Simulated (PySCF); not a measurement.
# What TPSS and PBE0 cost for C5H8F2O

C5H8F2O (SMILES FC1(F)CCCCO1) has 16 atoms, and is taken here as neutral and with spin multiplicity 1. A run at the PBE0/def2-SVP level (152 basis functions) needed 9.6 s in PySCF, on 1 thread of an Intel Xeon Platinum 8488C (Sapphire Rapids).

Neighbour distances: C–F 1.35 to 1.38 Å, C–O 1.36 to 1.43 Å, C–C 1.52 to 1.53 Å, C–H 1.09 to 1.10 Å. Single points, run with PySCF 2.14.0 (with in-house routines). Settings: density fitting. Hardware for each run: 1 thread of an Intel Xeon Platinum 8488C (Sapphire Rapids).

| Method | Basis | Energy (hartree) | HOMO–LUMO gap (eV) | Dipole (D) | Wall time | Notes |
| --- | --- | --- | --- | --- | --- | --- |
| TPSS | 6-31+G* (160 functions) | −470.33972 | 6.68 | 3.66 | 40 s |  |
| PBE0 | def2-SVP (152 functions) | −469.43484 | 10.16 | 4.09 | 9.6 s | continuum solvent, dichloromethane |

No ratio is drawn from the two times, since the runs differ in settings.

Each time is the wall time of a single run on a shared host, where other jobs can slow it. Results belong to these settings; their convergence is not shown here.
